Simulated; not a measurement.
# Rb5Sb4 at 2 levels of theory: results, times and hardware

The system is a crystal of composition Rb5Sb4. A relaxation of cell and atoms at the r²SCAN level (9 atoms, 8×8×4 k mesh) took 6.1 min, on 4 threads of an Intel Xeon Platinum 8559C (Emerald Rapids). Every run below took under ten minutes.

Starting cell: 9 atoms, space group Cm, edges of 7.086, 7.086 and 11.706 Å, angles of 110.7°, 110.7° and 47.8°, 44.59 Å³ per atom. Relaxations of cell and atoms, computed with an electronic-structure code. Settings: an 8×8×4 k mesh; no spin polarisation.

| Method | Basis | Relaxed volume (Å³/atom) | Gap (eV) | Wall time | Hardware | Notes |
| --- | --- | --- | --- | --- | --- | --- |
| PBE | PAW, 420 eV | 45.68 | none | 2.9 min | 4 threads, Intel Xeon 6975P-C (Granite Rapids) | also fields on a grid |
| r²SCAN | PAW, 500 eV | 44.46 | none | 6.1 min | 4 threads, Intel Xeon Platinum 8559C (Emerald Rapids) |  |

No cost ratio is given, since the runs differ in hardware and settings.

The r²SCAN run was launched with `dft run input.yaml --threads 4 --pin off --max-ram 8192MiB --backend cpu --events-out ev --progress --plain --runs-dir out`.

Times are wall-clock times, each measured once on a host shared with other jobs, which makes it rough. The program was a development build of December 2026, and later builds may differ in speed. The results hold for the settings shown, and need not be converged.
